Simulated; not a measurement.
What PBE and r²SCAN cost for Ti3NbAl2

The system is a crystal of composition Ti3NbAl2. A relaxation of cell and atoms at the r²SCAN level (6 atoms, 9×9×8 k mesh) took 2.6 min, on 1 thread of an Arm Neoverse V1. Every run below took under five minutes.

Starting cell: 6 atoms, space group P-3m1, edges of 4.585, 4.585 and 5.468 Å, angles of 90°, 90° and 120°, 16.59 Å³ per atom. Relaxations of cell and atoms, run with an electronic-structure code. Settings: no spin polarisation. Hardware for each run: 1 thread of an Arm Neoverse V1.

Method  Basis        k mesh   Relaxed volume (Å³/atom)  Gap (eV)  Wall time
PBE     PAW, 420 eV  12×12×8  16.71                     none      1.9 min
r²SCAN  PAW, 500 eV  9×9×8    16.55                     none      2.6 min

No ratio is drawn from the two times, since the runs differ in settings.

The r²SCAN run was launched with:
    dft run input.yaml --threads 1 --pin off --max-ram 2560MiB --backend cpu --events-out ev --progress --plain --runs-dir out

Each time is the wall time of a single run on a shared host, where other jobs can slow it. The times of the program are those of a development build of December 2026. Results belong to these settings; their convergence is not shown here.
